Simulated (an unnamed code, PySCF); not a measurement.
# What r²SCAN cost for C4H5FSe

C4H5FSe (SMILES C=CCC(F)=[Se]) has 11 atoms, and is taken here as neutral and with spin multiplicity 1.

Neighbour distances: C–Se 1.75 Å, C–F 1.34 Å, C–C 1.32 to 1.51 Å, C–H 1.08 to 1.09 Å. Single points, computed with the unnamed code. Each run used 2 threads of an Intel Xeon at 2.7 GHz.

| Method | Basis | Energy (hartree) | Wall time | Notes |
| --- | --- | --- | --- | --- |
| r²SCAN-D4 | def2-SVP (127 functions) | −2656.15230 | 3.9 s | no search from other starts |
| HF | STO-3G (48 functions) | −2624.04588 | 0.70 s |  |

No cost ratio is given, since the runs differ in settings.

Neighbour distances: C–Se 1.75 Å, C–F 1.34 Å, C–C 1.32 to 1.51 Å, C–H 1.08 to 1.09 Å. TDDFT calculation with polarisability, computed with PySCF 2.14.0 (with in-house routines). Settings: def2-SVPD (184 functions); density fitting; PBE0 (6 singlets and 2 triplets). Result: lowest singlet excitation 2.63 eV, HOMO–LUMO gap 4.28 eV.

The r²SCAN-D4/def2-SVP run was launched with `dft run input.yaml --threads 2 --pin off --max-ram 4350MiB --events-out events.jsonl --progress --plain --runs-dir runs`.

Times are wall-clock times, each measured once on a host shared with other jobs, which makes it rough. The times of the unnamed code are those of a development build of December 2026. Unless noted, its times include a search for a lower state from other starts. Results belong to these settings; their convergence is not shown here.
